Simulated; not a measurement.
What PBE and r²SCAN cost for CaSiO3

The system is a periodic cell of composition CaSiO3. A relaxation of cell and atoms at the r²SCAN level (30 atoms, 4×4×4 k mesh) needed 2.4 min, on 8 threads of an Intel Xeon 6975P-C (Granite Rapids).

Starting cell: 30 atoms, space group P-1, edges of 7.084, 7.325 and 7.933 Å, angles of 103.4°, 95.3° and 90°, 13.29 Å³ per atom. Relaxations of cell and atoms, run with an electronic-structure code. Settings: a 4×4×4 k mesh; no spin polarisation.

Method  Basis                         Relaxed volume (Å³/atom)  Gap (eV)  Wall time  Hardware                                                Notes
LDA     PAW (an earlier set), 420 eV  12.72                     4.91      3.1 min    8 threads, Intel Xeon Platinum 8488C (Sapphire Rapids)
PBE     PAW (an earlier set), 420 eV  13.65                     4.86      3.2 min    8 threads, Intel Xeon Platinum 8488C (Sapphire Rapids)
r²SCAN  PAW (an earlier set), 500 eV  13.25                     5.56      2.4 min    8 threads, Intel Xeon 6975P-C (Granite Rapids)          also fields on a grid

No ratio to PBE is drawn for r²SCAN, since the runs differ in hardware and settings.

The r²SCAN run was launched with:
    dft run input.yaml --threads 8 --pin off --max-ram 22528MiB --backend cpu --events-out ev --progress --plain --runs-dir out

Each time is the wall time of a single run on a shared host, where other jobs can slow it. The times of the program are those of a development build of December 2026. Gaps are read on the k mesh, which can miss the band edges. Results belong to these settings; their convergence is not shown here.
